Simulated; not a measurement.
# How long does CCSD(T) take for C4Si?

C4Si has 5 atoms, and is taken here as neutral and with spin multiplicity 1. A run at the CCSD(T)/def2-TZVPP level (166 basis functions) took 6.0 s, on 4 threads of an Intel Xeon 6975P-C (Granite Rapids), building on an earlier run. Every run below took under ten seconds.

Neighbour distances: Si–C 1.86 to 2.10 Å, C–C 1.30 to 1.71 Å. Single points, computed with an electronic-structure code. Settings: no search from other starts; started from an earlier run. Each run used 4 threads of an Intel Xeon 6975P-C (Granite Rapids).

| Method | Basis | Energy (hartree) | Correlation energy (hartree) | HOMO–LUMO gap (eV) | Wall time | Notes |
| --- | --- | --- | --- | --- | --- | --- |
| LDA | def2-TZVP (161 functions) | −439.13953 | – | 2.50 | 0.40 s |  |
| BLYP-D4 | def2-TZVP (161 functions) | −441.66140 | – | 2.54 | 0.55 s |  |
| r²SCAN-D4 | def2-TZVP (161 functions) | −441.56657 | – | 2.80 | 0.95 s |  |
| PBE0-D4 | def2-TZVP (161 functions) | −441.37296 | – | 4.43 | 0.70 s |  |
| CCSD(T) | def2-TZVPP (166 functions) | −440.89653 | −0.74242 | – | 6.0 s | 9 frozen orbitals |

No ratio to LDA/def2-TZVP is drawn for r²SCAN-D4/def2-TZVP, PBE0-D4/def2-TZVP or CCSD(T)/def2-TZVPP, because of different settings or a start from an earlier run.

The CCSD(T)/def2-TZVPP run was launched with `dft run in.yaml --threads 4 --pin off --events-out ev --progress --plain --max-ram 4787MiB`.

Each time is the wall time of a single run on a host shared with other jobs, which makes it rough. The times of the program are those of a development build of December 2026. The results hold for the settings shown, and need not be converged.
